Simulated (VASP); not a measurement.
# Li3Mg: results and run times by method

The system is a crystal of composition Li3Mg. A run at the r²SCAN level (4 atoms, 7×7×7 k mesh) took 29 s in VASP, with 1 MPI rank on an Intel Xeon 6975P-C (Granite Rapids).

Cell: 4 atoms, space group Pm-3m, edges of 4.303 Å, angles of 90°, 19.92 Å³ per atom. Single points, computed with VASP 6.6.1. Settings: plane waves to 520 eV with PAW (Li_sv, Mg); no spin polarisation.

| Method | k mesh | Gap (eV) | Wall time | Hardware |
| --- | --- | --- | --- | --- |
| LDA | 6×6×6 | none | 13 s | 1 MPI rank, Intel Xeon Platinum 8488C (Sapphire Rapids) |
| PBEsol | 7×7×7 | none | 5.6 s | 1 MPI rank, Intel Xeon 6975P-C (Granite Rapids) |
| r²SCAN | 7×7×7 | none | 29 s | 1 MPI rank, Intel Xeon 6975P-C (Granite Rapids) |

With matching settings and hardware, r²SCAN took about 5.2 times as long as PBEsol. The time of r²SCAN includes a first step with PBE, which took 5.0 s.

Starting cell: 8 atoms, space group Cmmm, edges of 6.290 Å, angles of 60°, 21.99 Å³ per atom. Relaxation of cell and atoms, computed with VASP 6.6.1. Settings: plane waves to 830 eV with PAW (Li_sv, Mg); a 4×4×4 k mesh; no spin polarisation. r²SCAN took 51 min with 1 MPI rank on an AMD EPYC 9R45 (Zen 5). Result: relaxed volume 20.47 Å³/atom, no gap.

The time of r²SCAN includes a first relaxation with PBE, which took 5.2 min.

Each step of the r²SCAN (single point) run was launched with `mpirun -np 1 vasp_std > vasp.out`.

Each time is the wall time of a single run on a shared host, where other jobs can slow it. Results belong to these settings; their convergence is not shown here.
